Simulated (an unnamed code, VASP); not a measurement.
# What PBE and HSE06 cost for PbS2

The system is a slab of composition PbS2. A run at the HSE06 level (3 atoms, 6×6×1 k mesh) needed 39 s in the unnamed code, on one NVIDIA H100 GPU and 2 threads of an AMD EPYC 7R13 (Zen 3).

Cell: 3 atoms, edges of 3.726, 3.726 and 30.401 Å, angles of 90°, 90° and 120°. Single points with forces, stress and bands on a path, run with the unnamed code. Settings: no spin polarisation.

| Method | Basis | k mesh | Gap (eV) | Largest force (eV/Å) | Wall time | Hardware | Notes |
| --- | --- | --- | --- | --- | --- | --- | --- |
| PBE | PAW, 420 eV | 12×12×1 | 0.18 | 0.220 | 8.1 s | 2 threads, AMD EPYC 7R13 (Zen 3) |  |
| r²SCAN | PAW, 500 eV | 12×12×1 | 0.32 | 0.001 | 17 s | 2 threads, AMD EPYC 7R13 (Zen 3) | also fields on a grid |
| HF | PAW, 420 eV | 6×6×1 | 5.80 | 1.004 | 26 s | 1 × NVIDIA H100 + 2 threads, AMD EPYC 7R13 (Zen 3) |  |
| HSE06 | PAW, 420 eV | 6×6×1 | 0.73 | 0.317 | 39 s | 1 × NVIDIA H100 + 2 threads, AMD EPYC 7R13 (Zen 3) |  |
| PBE0 | PAW, 420 eV | 6×6×1 | 1.43 | 0.349 | 41 s | 1 × NVIDIA H100 + 2 threads, AMD EPYC 7R13 (Zen 3) |  |

No ratio to PBE is drawn for r²SCAN, HSE06 or PBE0, since the runs differ in hardware or settings.

The cell is the same as above. Single points with forces and stress, computed with VASP 6.6.1. Settings: a 6×6×1 k mesh; no spin polarisation.

| Method | Basis | Gap (eV) | Largest force (eV/Å) | Hardware | Notes |
| --- | --- | --- | --- | --- | --- |
| PBE | PAW (Pb_d, S), 400 eV | 0.17 | 0.212 | 1 MPI rank, Intel Xeon | also fields on a grid |
| r²SCAN | PAW (Pb_d, S), 440 eV | 0.31 | 0.007 | 1 MPI rank, Intel Xeon |  |
| PBE0 | PAW (Pb_d, S), 400 eV | 1.43 | 0.356 | 1 MPI rank, AMD EPYC (Zen 5) | also fields on a grid |

From PBE to PBE0 the gap goes from 0.17 to 1.43 eV.

The starting cell is the same as above. Relaxation of the atoms and part of the cell, run with the unnamed code. Further output: fields on a grid. Settings: plane waves to 420 eV with PAW; a 6×6×1 k mesh; no spin polarisation. HSE06 took 2.1 min on one NVIDIA H100 GPU and 2 threads of an AMD EPYC 7R13 (Zen 3). Result: gap 0.81 eV.

Another structure of this composition, at the start: 3 atoms, edges of 3.766, 3.766 and 30.401 Å, angles of 90°, 90° and 120°. Relaxations of the atoms and part of the cell, computed with the unnamed code. Settings: a 12×12×1 k mesh; no spin polarisation. Each run used one NVIDIA H100 GPU and 2 threads of an AMD EPYC 7R13 (Zen 3).

| Method | Basis | Gap (eV) | Wall time | Notes |
| --- | --- | --- | --- | --- |
| PBEsol | PAW, 420 eV | 0.12 | 23 s |  |
| r²SCAN | PAW, 500 eV | 0.32 | 25 s | also fields on a grid |

No cost ratio is given, since the runs differ in settings.

Each step of the PBE0 (VASP) run was launched with `mpirun -np 1 vasp_std > vasp.out`.

Each time is the wall time of a single run on a host shared with other jobs, which makes it rough. Other jobs may have used the GPU too. The unnamed code was a development build of December 2026, and later builds may differ in speed. Gaps lie between the cell's highest filled and lowest empty level on the k mesh. Results belong to these settings; their convergence is not shown here.
